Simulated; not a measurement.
# CHBO2S: results and run times by method

CHBO2S has 6 atoms, and is taken here as neutral and with spin multiplicity 1. A run at the CCSD(T)/def2-TZVPP level (180 basis functions) finished in 37 s, on 2 threads of an AMD EPYC 7B13 (Zen 3). Every run below took under a minute.

Neighbour distances: B–S 1.76 Å, C–O 1.12 Å, B–O 1.21 Å, S–H 1.35 Å. No bond of normal length joins CO and BHSO, which come within 3.08 Å. Single points, run with an electronic-structure code. Each run used 2 threads of an AMD EPYC 7B13 (Zen 3).

| Method | Basis | Energy (hartree) | Correlation energy (hartree) | HOMO–LUMO gap (eV) | Dipole (D) | Wall time | Notes |
| --- | --- | --- | --- | --- | --- | --- | --- |
| BLYP-D4 | def2-TZVPP (180 functions) | −612.33170 | – | 5.03 | – | 1.4 s |  |
| revPBE-D4 | def2-TZVPP (180 functions) | −612.22928 | – | 5.16 | – | 1.4 s |  |
| B97M-V | def2-TZVPP (180 functions) | −612.21818 | – | 5.87 | – | 4.7 s |  |
| r²SCAN-D4 | def2-TZVPP (180 functions) | −612.20871 | – | 5.68 | 2.95 | 3.1 s | also forces |
| CAM-B3LYP-D4 | def2-TZVPP (180 functions) | −612.28296 | – | 10.17 | – | 2.1 s |  |
| HSE06-D4 | def2-TZVPP (180 functions) | −611.94984 | – | 6.85 | – | 2.1 s |  |
| PBE0-D4 | def2-TZVPP (180 functions) | −611.96747 | – | 7.65 | – | 1.9 s |  |
| B2PLYP | def2-TZVPP (180 functions) | −612.08401 | – | – | – | 3.4 s | 9 frozen orbitals |
| MP2 | def2-QZVPP (328 functions) | −611.50854 | −0.91992 | – | – | 9.5 s | 9 frozen orbitals |
| RPA@PBE | def2-TZVPP (180 functions) | −611.85032 | −1.33667 | – | – | 3.2 s | 9 frozen orbitals |
| CCSD(T) | def2-TZVPP (180 functions) | −611.48166 | −0.91369 | – | – | 37 s | 9 frozen orbitals |

On like hardware and at like settings, B2PLYP/def2-TZVPP took about 2.5 times as long as BLYP-D4/def2-TZVPP, RPA@PBE/def2-TZVPP about 2.3 times and CCSD(T)/def2-TZVPP about 27 times. No ratio to BLYP-D4/def2-TZVPP is drawn for r²SCAN-D4/def2-TZVPP or MP2/def2-QZVPP, since the runs differ in settings.

The CCSD(T)/def2-TZVPP run was launched with `dft run in.yaml --threads 2 --pin off --events-out ev --progress --plain --max-ram 4352MiB`.

Each time is the wall time of a single run on a host shared with other jobs, which makes it rough. The times of the program are those of a development build of December 2026. Unless noted, its times include a search for a lower state from other starts. The results hold for the settings shown, and need not be converged.
